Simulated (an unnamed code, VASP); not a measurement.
# How long does r²SCAN take for Rb2PdC2?

The system is a crystal of composition Rb2PdC2. A relaxation of cell and atoms at the r²SCAN+rVV10 level (10 atoms, 6×6×6 k mesh) needed 3.6 min in the unnamed code, on 2 threads of an AMD EPYC 7R13 (Zen 3).

Starting cell: 10 atoms, space group Ibam, edges of 7.190 Å, angles of 121°, 77.6° and 134.4°, 22.11 Å³ per atom. Relaxation of cell and atoms, run with the unnamed code. Further output: fields on a grid. Settings: plane waves to 500 eV with PAW; a 6×6×6 k mesh; no spin polarisation. r²SCAN+rVV10 took 3.6 min on 2 threads of an AMD EPYC 7R13 (Zen 3). Result: relaxed volume 22.15 Å³/atom, no gap.

The cell is the same as at the start above. Single point with forces, stress and fields on a grid, run with VASP 6.6.1. Settings: plane waves to 600 eV with PAW (C, Pd, Rb_sv); a 6×6×6 k mesh; no spin polarisation; PBEsol. Result: no gap, pressure 0.1 GPa, largest force 0.013 eV/Å.

The r²SCAN+rVV10 run was launched with `dft run input.yaml --threads 2 --pin off --max-ram 18432MiB --backend cpu --events-out ev --progress --plain --runs-dir out`.

Each time is the wall time of a single run on a host shared with other jobs, which makes it rough. The unnamed code was a development build of December 2026, and later builds may differ in speed. Results belong to these settings; their convergence is not shown here.
